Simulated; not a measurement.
# Al2H2O2F4 at 2 levels of theory: results, times and hardware

Al2H2O2F4 has 10 atoms, and is taken here as neutral and with spin multiplicity 1. A run at the CCSD(T)/def2-SVP level (130 basis functions) took 30 s, on 2 threads of an Intel Xeon Platinum 8259CL (Cascade Lake). Every run below took under a minute.

Neighbour distances: Al–Al 2.53 Å, Al–F 1.65 to 1.90 Å, Al–O 1.70 to 1.89 Å, O–H 0.97 to 1.01 Å. Single points, computed with an electronic-structure code. Each run used 2 threads of an Intel Xeon Platinum 8259CL (Cascade Lake).
- MP2 (def2-TZVPP, 298 functions; 16 frozen orbitals): 12 s; energy −1034.88972 hartree, correlation energy −1.64861 hartree
- CCSD(T) (def2-SVP, 130 functions; 16 frozen orbitals): 30 s; energy −1033.65496 hartree, correlation energy −1.28766 hartree

No cost ratio is given, since the runs differ in settings.

The CCSD(T)/def2-SVP run was launched with `dft run input.yaml --threads 2 --pin off --max-ram 6090MiB --events-out events.jsonl --progress --plain --runs-dir runs`.

Times are wall-clock times, each measured once on a host shared with other jobs, which makes it rough. The times of the program are those of a development build of December 2026. Unless noted, its times include a search for a lower state from other starts. The results hold for the settings shown, and need not be converged.
